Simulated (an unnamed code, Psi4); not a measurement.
What CCSD(T) cost for WSOF2

WSOF2 (SMILES [O]=[W]([F])([F])=[S]) has 5 atoms, and is taken here as neutral and with spin multiplicity 1. A run at the CCSD(T)/def2-TZVPP level (191 basis functions) needed 28 s in the unnamed code, on 4 threads of an Arm Neoverse V2.

Neighbour distances: W–S 2.12 Å, W–F 1.85 Å, W–O 1.69 Å. Single points, run with the unnamed code. Settings: core potential. Hardware for each run: 4 threads of an Arm Neoverse V2.

Method      Basis                       Energy (hartree)  Correlation energy (hartree)  HOMO–LUMO gap (eV)  Dipole (D)  Wall time  Notes
LDA         def2-TZVPP (191 functions)  −737.32494        –                             3.30                –           0.75 s
BLYP-D4     def2-TZVPP (191 functions)  −740.56738        –                             3.31                –           1.3 s
B97M-V      def2-TZVPP (191 functions)  −740.37316        –                             3.77                –           5.5 s
r²SCAN-D4   def2-TZVPP (191 functions)  −740.47443        –                             3.71                1.28        3.4 s      also forces
HSE06-D4    def2-TZVPP (191 functions)  −740.12617        –                             4.58                –           1.8 s
PBE0-D4     def2-TZVPP (191 functions)  −740.14468        –                             5.36                –           1.6 s
r²SCANh-D4  def2-TZVPP (191 functions)  −740.42122        –                             4.46                –           3.4 s
B2PLYP      def2-TZVPP (191 functions)  −740.18298        –                             –                   –           3.6 s      8 frozen orbitals
MP2         def2-QZVPP (322 functions)  −739.56022        −1.56346                      –                   –           7.5 s      8 frozen orbitals
RPA@PBE     def2-TZVPP (191 functions)  −739.90450        −2.02781                      –                   –           4.2 s      8 frozen orbitals
CCSD(T)     def2-TZVPP (191 functions)  −739.40967        −1.43788                      –                   –           28 s       8 frozen orbitals

With matching settings and hardware, B2PLYP/def2-TZVPP took about 2.7 times as long as BLYP-D4/def2-TZVPP, RPA@PBE/def2-TZVPP about 3.2 times and CCSD(T)/def2-TZVPP about 21 times. No ratio to BLYP-D4/def2-TZVPP is drawn for r²SCAN-D4/def2-TZVPP or MP2/def2-QZVPP, since the runs differ in settings.

Neighbour distances: W–S 2.12 Å, W–F 1.85 Å, W–O 1.69 Å. Single points, computed with Psi4 1.11. Settings: density fitting; core potential. Each one ran with 2 threads of an Intel Xeon Platinum 8259CL (Cascade Lake).

Method     Basis                       Energy (hartree)  Correlation energy (hartree)  HOMO–LUMO gap (eV)  Dipole (D)  Notes
PBE-D4     def2-TZVPP (191 functions)  −740.20009        –                             3.37                1.23
r²SCAN-D4  def2-TZVPP (191 functions)  −740.47464        –                             3.71                1.28
ωB97M-V    def2-TZVPP (191 functions)  −740.37580        –                             9.59                1.27
MP2        def2-QZVPP (322 functions)  −739.55963        −1.56296                      –                   –           8 frozen orbitals; density fitting for correlation
CCSD(T)    def2-TZVPP (191 functions)  −739.41045        −1.43874                      –                   –           8 frozen orbitals; density fitting for correlation

No ratio to PBE-D4/def2-TZVPP is drawn for the higher levels, since the runs differ in settings.

The CCSD(T)/def2-TZVPP (unnamed code) run was launched with:
    dft run in.yaml --threads 4 --pin off --events-out ev --progress --plain --max-ram 10444MiB

Each time is the wall time of a single run on a shared host, where other jobs can slow it. The unnamed code was a development build of December 2026, and later builds may differ in speed. Unless noted, its times include a search for a lower state from other starts. Results belong to these settings; their convergence is not shown here.
